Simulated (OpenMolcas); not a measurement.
# What PBE and B3LYP cost for B2H2F2

B2H2F2 has 6 atoms, and is taken here with a charge of −1 and with spin multiplicity 2. A run at the B3LYP/def2-SVPD level (102 basis functions) needed 50 s in OpenMolcas, on 1 thread of an Intel Xeon Platinum 8559C (Emerald Rapids). Every run below took under five minutes.

Neighbour distances: B–F 1.32 Å, B–B 1.71 Å, B–H 1.18 Å. Single points, computed with OpenMolcas 26.06. Settings: def2-SVPD (102 functions); unrestricted. Each one ran with 1 thread of an Intel Xeon Platinum 8559C (Emerald Rapids).

| Method | Energy (hartree) | Wall time |
| --- | --- | --- |
| PBE | −250.21928 | 53 s |
| SVWN5 | −248.65856 | 36 s |
| M06-L | −250.45279 | 72 s |
| r²SCAN | −250.37127 | 71 s |
| HF | −249.29029 | 14 s |
| B3LYP | −250.50784 | 50 s |
| BHLYP | −250.39467 | 48 s |
| PBE0 | −250.23101 | 51 s |

At the same numerical settings on the same kind of machine, r²SCAN took about 1.3 times as long as PBE, and PBE0 about as long. The highest filled level lies above zero in at least one run, where the extra charge is then held only by the finite basis.

The B3LYP run was launched with `pymolcas run.input > run.log`.

Times are wall-clock times, each measured once on a host shared with other jobs, which makes it rough. Results belong to these settings; their convergence is not shown here.
